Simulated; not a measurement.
Ga31GeSb32 at 2 levels of theory: results, times and hardware

The system is a supercell of composition Ga31GeSb32 with a charge of +1 per cell. A run at the HSE06 level (64 atoms, 1×1×1 shifted k mesh) finished in 80 s, on one NVIDIA GB300 GPU and 8 threads of an Arm Neoverse V2.

Cell: 64 atoms, edges of 12.227 Å, angles of 90°, 28.56 Å³ per atom. Single point with forces, populations and analysis of states, run with an electronic-structure code. Settings: plane waves to 420 eV with PAW; a 1×1×1 shifted k mesh; no spin polarisation; symmetry off. HSE06 took 80 s on one NVIDIA GB300 GPU and 8 threads of an Arm Neoverse V2. Result: largest force 0.097 eV/Å.

At one k point in this cell, the results of HSE06 may be off.

Starting cell: 64 atoms, edges of 12.227 Å, angles of 90°, 28.56 Å³ per atom. Its atoms' positions may differ from those above. Relaxation of the atoms, computed with an electronic-structure code. Further output: populations. Settings: plane waves to 420 eV with PAW; a 1×1×1 shifted k mesh; no spin polarisation; symmetry off. PBEsol took 8.6 s on one NVIDIA GB300 GPU and 8 threads of an Arm Neoverse V2. Result: gap 0.62 eV.

The HSE06 run was launched with:
    dft run in.yaml --threads 8 --pin off --max-ram 118750MiB --runs-dir r --events-out ev --progress --plain --backend cuda --devices 0,

Each time is the wall time of a single run on a shared host, where other jobs can slow it. Other jobs may have used the GPU too. The times of the program are those of a development build of December 2026. Gaps lie between the cell's highest filled and lowest empty level on the k mesh. Results belong to these settings; their convergence is not shown here.
